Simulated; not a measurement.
# The cost of calculations on C3H9Li3

C3H9Li3 has 15 atoms, and is taken here with a charge of −1 and with spin multiplicity 2. A run at the PBE0-D4/def2-TZVPD level (243 basis functions) took 10 s, on 4 threads of an Arm Neoverse V1, building on an earlier run.

Neighbour distances: Li–C 2.05 to 2.08 Å, Li–Li 2.63 Å, C–H 1.12 Å. Single points, run with an electronic-structure code. Settings: def2-TZVPD (243 functions); unrestricted; no search from other starts; started from an earlier run. Hardware for each run: 4 threads of an Arm Neoverse V1.

| Method | Energy (hartree) | Wall time |
| --- | --- | --- |
| PBE-D4 | −142.11070 | 6.5 s |
| r²SCAN-D4 | −142.25451 | 12 s |
| PBE0-D4 | −142.14071 | 10 s |

No ratio to PBE-D4 is drawn for r²SCAN-D4 or PBE0-D4, because of a start from an earlier run. The highest filled level lies above zero in at least one run, where the extra charge is then held only by the finite basis.

The PBE0-D4 run was launched with `dft run in.yaml --threads 4 --pin off --events-out ev --progress --plain --max-ram 3916MiB`.

Each time is the wall time of a single run on a host shared with other jobs, which makes it rough. The program was a development build of December 2026, and later builds may differ in speed. Results belong to these settings; their convergence is not shown here.
